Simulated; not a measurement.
# HfMoSi: results and run times by method

The system is a crystal of composition HfMoSi. A run at the r²SCAN level (12 atoms, 6×12×6 k mesh) took 13 min, on 1 thread of an Intel Xeon at 2.7 GHz.

Cell: 12 atoms, space group Pnma, edges of 6.953, 3.502 and 8.202 Å, angles of 90°, 16.64 Å³ per atom. Single points with forces, stress, bands on a path, DOS, populations and fields on a grid, run with an electronic-structure code. Settings: a 6×12×6 k mesh; no spin polarisation. Hardware for each run: 1 thread of an Intel Xeon at 2.7 GHz.

| Method | Basis | Gap (eV) | Pressure (GPa) | Largest force (eV/Å) | Wall time |
| --- | --- | --- | --- | --- | --- |
| PBE | PAW, 420 eV | none | 0.0 | 0.006 | 8.9 min |
| PBEsol | PAW, 420 eV | none | −5.4 | 0.065 | 7.7 min |
| r²SCAN | PAW, 500 eV | none | −2.2 | 0.057 | 13 min |

No ratio to PBE is drawn for r²SCAN, since the runs differ in settings.

The r²SCAN run was launched with `dft run input.yaml --threads 1 --pin off --max-ram 2560MiB --backend cpu --events-out ev --progress --plain --runs-dir out`.

Times are wall-clock times, each measured once on a host shared with other jobs, which makes it rough. The times of the program are those of a development build of December 2026. The results hold for the settings shown, and need not be converged.
